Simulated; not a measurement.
# C3H8Cd at 11 levels of theory: results, times and hardware

C3H8Cd (SMILES C[CH2][Cd][CH3]) has 12 atoms, and is taken here as neutral and with spin multiplicity 1. A run at the CCSD(T)/def2-TZVPP level (261 basis functions) took 7.8 min, on 4 threads of an Arm Neoverse V1.

Neighbour distances: Cd–C 2.12 to 2.13 Å, C–C 1.53 Å, C–H 1.09 to 1.10 Å. Single points, computed with an electronic-structure code. Settings: core potential. Hardware for each run: 4 threads of an Arm Neoverse V1.

| Method | Basis | Energy (hartree) | Correlation energy (hartree) | HOMO–LUMO gap (eV) | Dipole (D) | Wall time | Notes |
| --- | --- | --- | --- | --- | --- | --- | --- |
| LDA | def2-TZVPP (261 functions) | −285.47935 | – | 4.61 | – | 1.4 s |  |
| revPBE-D4 | def2-TZVPP (261 functions) | −286.96119 | – | 4.66 | – | 2.4 s |  |
| B97M-V | def2-TZVPP (261 functions) | −286.91698 | – | 4.81 | – | 11 s |  |
| r²SCAN-D4 | def2-TZVPP (261 functions) | −286.90332 | – | 5.15 | 0.16 | 6.0 s | also forces |
| HSE06-D4 | def2-TZVPP (261 functions) | −286.75984 | – | 5.63 | – | 3.3 s |  |
| PBE0-D4 | def2-TZVPP (261 functions) | −286.76925 | – | 6.37 | – | 3.1 s |  |
| r²SCAN0-D4 | def2-TZVPP (261 functions) | −286.85565 | – | 6.70 | – | 6.0 s |  |
| B2PLYP | def2-TZVPP (261 functions) | −286.72081 | – | – | – | 7.0 s | 3 frozen orbitals |
| MP2 | def2-QZVPP (499 functions) | −286.53325 | −1.39254 | – | – | 34 s | 3 frozen orbitals |
| RPA@PBE | def2-TZVPP (261 functions) | −286.97752 | −1.89369 | – | – | 8.0 s | 3 frozen orbitals |
| CCSD(T) | def2-TZVPP (261 functions) | −286.45403 | −1.32191 | – | – | 7.8 min | 3 frozen orbitals |

At the same numerical settings on the same kind of machine, B2PLYP/def2-TZVPP took about 4.8 times as long as LDA/def2-TZVPP, RPA@PBE/def2-TZVPP about 5.5 times and CCSD(T)/def2-TZVPP about 320 times. No ratio to LDA/def2-TZVPP is drawn for r²SCAN-D4/def2-TZVPP or MP2/def2-QZVPP, since the runs differ in settings.

The CCSD(T)/def2-TZVPP run was launched with `dft run in.yaml --threads 4 --pin off --events-out ev --progress --plain --max-ram 10444MiB`.

Times are wall-clock times, each measured once on a host shared with other jobs, which makes it rough. The program was a development build of December 2026, and later builds may differ in speed. Unless noted, its times include a search for a lower state from other starts. The results hold for the settings shown, and need not be converged.
